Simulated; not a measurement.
# MoH2SO2Cl: results and run times by method

MoH2SO2Cl has 7 atoms, and is taken here as neutral and with spin multiplicity 2. A run at the CCSD(T)/def2-QZVPP level (395 basis functions) finished in 8.2 min, on one NVIDIA H100 GPU and 1 thread of an AMD EPYC 7R13 (Zen 3). Every run below took under ten minutes.

Neighbour distances: Mo–Cl 2.29 Å, Mo–S 2.10 Å, Mo–O 1.85 to 1.87 Å, O–H 0.97 Å. Single points, computed with an electronic-structure code. Settings: unrestricted; core potential. Each run used one NVIDIA H100 GPU and 1 thread of an AMD EPYC 7R13 (Zen 3).

| Method | Basis | Energy (hartree) | Correlation energy (hartree) | Wall time | Notes |
| --- | --- | --- | --- | --- | --- |
| PBE | def2-TZVP (188 functions) | −1078.04384 | – | 7.5 s |  |
| r²SCAN | def2-TZVP (188 functions) | −1078.43252 | – | 9.0 s |  |
| B3LYP | def2-TZVP (188 functions) | −1078.56415 | – | 7.0 s |  |
| PBE0 | def2-TZVP (188 functions) | −1078.04336 | – | 4.8 s |  |
| ωB97M-V | def2-TZVP (188 functions) | −1078.31540 | – | 7.0 s |  |
| B2PLYP | def2-TZVP (188 functions) | −1077.97857 | – | 3.7 s | 16 frozen orbitals |
| CCSD(T) | def2-TZVPP (230 functions) | −1076.83166 | −1.15481 | 28 s | 16 frozen orbitals |
| CCSD(T) | def2-QZVPP (395 functions) | −1076.94922 | −1.23643 | 8.2 min | 16 frozen orbitals |

No ratio to PBE/def2-TZVP is drawn for the higher levels, because of different settings or searches for a lower state. ⟨S²⟩ of the unrestricted determinant reaches 1.35, against 0.75 for a pure spin state. The T1 diagnostic reaches 0.061, so coupled cluster is less dependable here than usual.

The CCSD(T)/def2-QZVPP run was launched with `dft run in.yaml --threads 1 --pin off --events-out ev --progress --plain --max-ram 24576MiB --backend cuda --devices 0, --max-vram 18GiB`.

Each time is the wall time of a single run on a host shared with other jobs, which makes it rough. Other jobs may have used the GPU too. The program was a development build of December 2026, and later builds may differ in speed. Unless noted, its times include a search for a lower state from other starts. The results hold for the settings shown, and need not be converged.
